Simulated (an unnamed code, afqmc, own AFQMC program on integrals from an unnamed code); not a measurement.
C2H3O at 17 levels of theory: results, times and hardware

C2H3O (SMILES CC#[O+]) has 6 atoms, and is taken here with a charge of +1 and with spin multiplicity 1. A run at the CCSDT(Q)/def2-TZVP level (111 basis functions) took 48 s in the unnamed code, on one NVIDIA H100 GPU and 1 thread of an AMD EPYC 7R13 (Zen 3).

Neighbour distances: C–O 1.11 Å, C–C 1.42 Å, C–H 1.10 Å. Single points, run with the unnamed code. Settings: def2-TZVP (111 functions). Each run used 1 thread of an Arm Neoverse V2.

Method    Energy (hartree)  Correlation energy (hartree)  HOMO–LUMO gap (eV)  Wall time  Notes
BLYP      −152.95018        –                             8.18                4.2 s
PBE       −152.80657        –                             8.20                4.5 s
r²SCAN    −152.90159        –                             8.88                7.5 s
HF        −152.12280        –                             19.29               2.1 s
B3LYP     −152.98845        –                             10.36               4.8 s
HSE06     −152.80103        –                             10.14               5.1 s
PBE0      −152.80869        –                             10.94               4.8 s
PBE-QIDH  −152.78183        –                             –                   6.6 s      3 frozen orbitals
MP2       −152.64536        −0.52257                      –                   2.5 s      3 frozen orbitals
RPA@PBE   −152.91607        −0.82671                      –                   7.2 s      3 frozen orbitals
CCSD(T)   −152.68184        −0.55905                      –                   20 s       3 frozen orbitals

At the same numerical settings on the same kind of machine, PBE-QIDH took about 1.5 times as long as PBE, MP2 about 0.55 times and RPA@PBE about 1.6 times. A ratio under one can come from fewer iterations or a quieter host. No ratio to PBE is drawn for CCSD(T), since the runs differ in settings. MP2 gives 93 % of the correlation energy of CCSD(T).

Another geometry was used too. Neighbour distances: C–O 1.12 Å, C–C 1.42 Å, C–H 1.11 Å. Single points, computed with the unnamed code.

Method    Basis                       Energy (hartree)  Correlation energy (hartree)  Wall time  Hardware                                           Notes
PBE       def2-TZVP (111 functions)   −152.80700        –                             1.5 s      1 thread, AMD EPYC 7R13 (Zen 3)                    unrestricted
CCSD(T)   def2-TZVPP (135 functions)  −152.68930        −0.56661                      4.2 s      1 × NVIDIA H100 + 1 thread, AMD EPYC 7R13 (Zen 3)  3 frozen orbitals
CCSDT(Q)  def2-TZVP (111 functions)   −152.68379        −0.56221                      48 s       1 × NVIDIA H100 + 1 thread, AMD EPYC 7R13 (Zen 3)  3 frozen orbitals

No ratio to PBE/def2-TZVP is drawn for CCSD(T)/def2-TZVPP or CCSDT(Q)/def2-TZVP, since the runs differ in hardware and settings.

Neighbour distances at the start: C–O 1.11 Å, C–C 1.42 Å, C–H 1.10 Å. Geometry optimisations, computed with the unnamed code.

Method     Basis                       Energy (hartree)  Correlation energy (hartree)  Wall time  Hardware                    Notes
PBE-D4     def2-TZVPP (135 functions)  −152.81001        –                             6.8 s      2 threads, Arm Neoverse V1
r²SCAN-D4  def2-TZVPP (135 functions)  −152.90333        –                             9.2 s      2 threads, Arm Neoverse V1
B3LYP-D4   def2-TZVPP (135 functions)  −152.99246        –                             8.1 s      2 threads, Arm Neoverse V1
B2PLYP     def2-TZVPP (135 functions)  −152.87273        –                             26 s       2 threads, Arm Neoverse V1  3 frozen orbitals
MP2        def2-TZVPP (135 functions)  −152.65425        −0.53217                      13 s       2 threads, Arm Neoverse V1  3 frozen orbitals
CCSD(T)    cc-pV(T+d)Z                 −152.68620        −0.56896                      1.9 min    4 threads, Arm Neoverse V2  3 frozen orbitals

No ratio to PBE-D4/def2-TZVPP is drawn for the higher levels, because of different hardware or settings or possibly different numbers of steps.

Neighbour distances: C–O 1.12 Å, C–C 1.42 Å, C–H 1.11 Å. Single point, computed with afqmc (an in-house AFQMC program). Settings: def2-TZVP (111 functions); 16 correlated electrons; integrals made beforehand. AFQMC/CISD (phaseless, with the CISD trial state; statistical error 0.20 millihartree) result: energy −152.68324 hartree.

The CCSDT(Q)/def2-TZVP run was launched with:
    dft run in.yaml --threads 1 --pin off --events-out ev --progress --plain --max-ram 16896MiB --backend cuda --devices 0, --max-vram 18GiB

Each time is the wall time of a single run on a shared host, where other jobs can slow it. Other jobs may have used the GPU too. The times of the unnamed code are those of a development build of December 2026. Unless noted, its times include a search for a lower state from other starts. The results hold for the settings shown, and need not be converged.
